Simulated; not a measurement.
# What PBE and r²SCAN cost for OsF3

The system is a crystal of composition OsF3. A run at the r²SCAN level (4 atoms, 10×10×10 k mesh) finished in 18 s, on 2 threads of an Arm Neoverse V2. Every run below took under a minute.

Cell: 4 atoms, space group Pm-3m, edges of 4.030 Å, angles of 90°, 16.36 Å³ per atom. Single points with forces, stress and populations, run with an electronic-structure code. Settings: a 10×10×10 k mesh; spin-polarised. Hardware for each run: 2 threads of an Arm Neoverse V2.
- PBE (plane waves to 420 eV with PAW): 7.2 s; no gap, pressure 0.0 GPa, net moment 0.26 μB
- r²SCAN (plane waves to 500 eV with PAW; also fields on a grid): 18 s; no gap, pressure −2.1 GPa, net moment 1.00 μB

No ratio is drawn from the two times, since the runs differ in settings.

The r²SCAN run was launched with `dft run input.yaml --threads 2 --pin off --max-ram 2662MiB --backend cpu --events-out ev --progress --plain --runs-dir out`.

Each time is the wall time of a single run on a host shared with other jobs, which makes it rough. The times of the program are those of a development build of December 2026. With spin, its times can include a search for a lower state. The results hold for the settings shown, and need not be converged.
